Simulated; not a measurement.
The cost of calculations on CH3AlGaP

CH3AlGaP has 7 atoms, and is taken here as neutral and with spin multiplicity 1. A run at the r²SCAN-D4/def2-SVP level (97 basis functions) took 6.9 s, on 1 thread of an AMD EPYC (Zen 3).

Neighbour distances include: Ga–P 2.59 Å, Ga–C 2.14 Å, Al–P 2.32 Å, C–P 1.73 Å. Single points, computed with an electronic-structure code. Each one ran with 1 thread of an AMD EPYC (Zen 3).

Method     Basis                    Energy (hartree)  Wall time  Notes
r²SCAN-D4  def2-SVP (97 functions)  −2547.94609       6.9 s      no search from other starts
HF         STO-3G (44 functions)    −2515.79102       6.9 s

No ratio is drawn from the two times, since the runs differ in settings.

The r²SCAN-D4/def2-SVP run was launched with:
    dft run input.yaml --threads 1 --pin off --max-ram 2610MiB --events-out events.jsonl --progress --plain --runs-dir runs

Each time is the wall time of a single run on a shared host, where other jobs can slow it. The times of the program are those of a development build of December 2026. Unless noted, its times include a search for a lower state from other starts. The results hold for the settings shown, and need not be converged.
